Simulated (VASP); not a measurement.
# Mg4 at 3 levels of theory: results, times and hardware

The system is a slab of composition Mg4. A run at the HSE03-D4 level (4 atoms, 6×6×1 k mesh) took 8.9 min in VASP, with 1 MPI rank on an Intel Xeon Platinum 8375C (Ice Lake).

Cell: 4 atoms, edges of 3.185, 3.185 and 22.700 Å, angles of 90°, 90° and 120°. Single points with forces and stress, computed with VASP 6.6.1. Settings: plane waves to 520 eV with PAW (Mg); no spin polarisation. Each one ran with 1 MPI rank on an Intel Xeon Platinum 8375C (Ice Lake).
- PBE (10×10×1 mesh): 49 s; no gap, largest force 0.131 eV/Å
- HSE03-D4 (6×6×1 mesh): 8.9 min; no gap, largest force 0.140 eV/Å

No ratio is drawn from the two times, since the runs differ in settings. The time of HSE03-D4 includes a first step with PBE, which took 23 s.

Another structure of this composition, at the start: 4 atoms, edges of 3.188, 3.188 and 22.709 Å, angles of 90°, 90° and 120°. Relaxation of the atoms, computed with VASP 6.6.1. Settings: plane waves to 520 eV with PAW (Mg); a 12×12×1 k mesh; no spin polarisation. r²SCAN took 17 min with 1 MPI rank on an Intel Xeon Platinum 8259CL (Cascade Lake). Result: no gap.

The time of r²SCAN includes a first step with PBE, which took 38 s.

Each step of the HSE03-D4 run was launched with `mpirun -np 1 vasp_std > vasp.out`.

Times are wall-clock times, each measured once on a shared host, where other jobs can slow it. The results hold for the settings shown, and need not be converged.
